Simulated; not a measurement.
# CH3SSi at 6 levels of theory: results, times and hardware

CH3SSi has 6 atoms, and is taken here with a charge of −1 and with spin multiplicity 1. A run at the CCSD(T)/def2-TZVPPD level (187 basis functions) finished in 40 s, on 2 threads of an Arm Neoverse V1.

Neighbour distances include: Si–S 2.16 Å, C–S 1.64 Å, S–H 1.35 Å, Si–H 1.54 Å. Single points, run with an electronic-structure code. Settings: def2-TZVPPD (187 functions). Each run used 2 threads of an Arm Neoverse V1.
- PBE-D4: 2.1 s; energy −727.14434 hartree
- r²SCAN-D4: 4.5 s; energy −727.42534 hartree
- B3LYP-D4: 3.3 s; energy −727.54808 hartree
- PBE0-D4: 3.0 s; energy −727.18922 hartree, HOMO–LUMO gap 2.85 eV
- ωB97M-V: 11 s; energy −727.41643 hartree
- CCSD(T) (11 frozen orbitals): 40 s; energy −726.48857 hartree, correlation energy −0.57669 hartree

At the same numerical settings on the same kind of machine, r²SCAN-D4 took about 2.2 times as long as PBE-D4, ωB97M-V about 5.1 times and CCSD(T) about 19 times. The highest filled level lies above zero in at least one run, where the extra charge is then held only by the finite basis.

The CCSD(T) run was launched with `dft run in.yaml --threads 2 --pin off --events-out ev --progress --plain --max-ram 4352MiB`.

Each time is the wall time of a single run on a host shared with other jobs, which makes it rough. The times of the program are those of a development build of December 2026. Unless noted, its times include a search for a lower state from other starts. Results belong to these settings; their convergence is not shown here.
